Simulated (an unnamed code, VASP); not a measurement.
# Timings for Pb2TeS: PBE, HSE06 and more

The system is a crystal of composition Pb2TeS. A relaxation of cell and atoms at the HSE06 level (4 atoms, 4×4×4 k mesh) finished in 72 s in the unnamed code, on one NVIDIA H100 GPU and 2 threads of an AMD EPYC 7R13 (Zen 3).

Starting cell: 4 atoms, space group P4/mmm, edges of 4.474, 4.474 and 6.351 Å, angles of 90°, 31.79 Å³ per atom. Relaxations of cell and atoms, run with the unnamed code. Settings: no spin polarisation.

| Method | Basis | k mesh | Relaxed volume (Å³/atom) | Gap (eV) | Wall time | Hardware | Notes |
| --- | --- | --- | --- | --- | --- | --- | --- |
| PBE | PAW, 420 eV | 6×6×4 | 31.65 | 0.14 | 29 s | 2 threads, Arm Neoverse N1 | also fields on a grid |
| r²SCAN | PAW, 500 eV | 8×8×6 | 31.12 | 0.31 | 1.8 min | 1 thread, Arm Neoverse V2 |  |
| HSE06 | PAW, 420 eV | 4×4×4 | 30.98 | 0.44 | 72 s | 1 × NVIDIA H100 + 2 threads, AMD EPYC 7R13 (Zen 3) | also fields on a grid |
| PBE0 | PAW, 420 eV | 4×4×4 | 31.00 | 1.01 | 72 s | 1 × NVIDIA H100 + 2 threads, AMD EPYC 7R13 (Zen 3) |  |

No ratio to PBE is drawn for r²SCAN, HSE06 or PBE0, since the runs differ in hardware and settings.

The cell is the same as at the start above. Single points with forces and stress, run with VASP 6.6.1. Settings: a 4×4×4 k mesh; no spin polarisation.

| Method | Basis | Gap (eV) | Pressure (GPa) | Hardware |
| --- | --- | --- | --- | --- |
| LDA | PAW (Pb_d, S, Te), 500 eV | 0.07 | −4.1 | 1 MPI rank, Intel Xeon Platinum 8481C (Sapphire Rapids) |
| r²SCAN | PAW (Pb_d, S, Te), 550 eV | 0.39 | −1.0 | 1 MPI rank, AMD EPYC 9R14 (Zen 4) |
| PBE0 | PAW (Pb_d, S, Te), 400 eV | 1.16 | −1.4 | 4 MPI ranks, AMD EPYC 9R14 (Zen 4) |

Each step of the PBE0 (VASP) run was launched with `mpirun -np 4 vasp_std > vasp.out`.

Each time is the wall time of a single run on a host shared with other jobs, which makes it rough. Other jobs may have used the GPU too. The times of the unnamed code are those of a development build of December 2026. Gaps are read on the k mesh, which can miss the band edges. The results hold for the settings shown, and need not be converged.
